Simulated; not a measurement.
# LuHg3O3: results and run times by method

The system is a crystal of composition LuHg3O3. A run at the r²SCAN level (7 atoms, 10×10×4 k mesh) took 2.3 min, on 1 thread of an AMD EPYC 7R43 (Zen 3). Every run below took under five minutes.

Cell: 7 atoms, space group P-4m2, edges of 3.327, 3.327 and 13.010 Å, angles of 90°, 20.57 Å³ per atom. Single points with forces and stress, run with an electronic-structure code. Settings: no spin polarisation. Hardware for each run: 1 thread of an AMD EPYC 7R43 (Zen 3).

| Method | Basis | k mesh | Gap (eV) | Pressure (GPa) | Largest force (eV/Å) | Wall time |
| --- | --- | --- | --- | --- | --- | --- |
| PBE | PAW, 420 eV | 6×6×2 | none | 0.0 | 0.011 | 23 s |
| r²SCAN | PAW, 500 eV | 10×10×4 | none | −2.9 | 0.117 | 2.3 min |

No cost ratio is given, since the runs differ in settings.

The r²SCAN run was launched with `dft run input.yaml --threads 1 --pin off --max-ram 2560MiB --backend cpu --events-out ev --progress --plain --runs-dir out`.

Times are wall-clock times, each measured once on a shared host, where other jobs can slow it. The times of the program are those of a development build of December 2026. The results hold for the settings shown, and need not be converged.
